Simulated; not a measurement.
C10H11F5O3Si at 3 levels of theory: results, times and hardware

C10H11F5O3Si has 30 atoms, and is taken here with a charge of +1 and with spin multiplicity 2. A run at the PBE0-D4/def2-TZVP level (661 basis functions) finished in 13 s, on one NVIDIA H100 GPU and 2 threads of an AMD EPYC 7R13 (Zen 3).

Neighbour distances include: Si–O 1.66 to 1.67 Å, Si–C 1.86 Å, C–F 1.33 to 1.34 Å, C–C 1.40 to 1.53 Å. Single points, run with an electronic-structure code. Settings: def2-TZVP (661 functions); unrestricted; no search from other starts; density fitting. Each run used one NVIDIA H100 GPU and 2 threads of an AMD EPYC 7R13 (Zen 3).

Method    Energy (hartree)  Wall time  Notes
PBE-D4    −1401.05990       13 s       started from an earlier run
BHLYP-D4  −1401.84243       12 s       started from an earlier run
PBE0-D4   −1401.08854       13 s

No ratio to PBE-D4 is drawn for BHLYP-D4 or PBE0-D4, because of different settings or a start from an earlier run.

The PBE0-D4 run was launched with:
    dft run in.yaml --threads 2 --pin off --events-out ev --progress --plain --max-ram 32768MiB --backend cuda --devices 0, --max-vram 18GiB

Each time is the wall time of a single run on a shared host, where other jobs can slow it. Other jobs may have used the GPU too. The times of the program are those of a development build of December 2026. The results hold for the settings shown, and need not be converged.
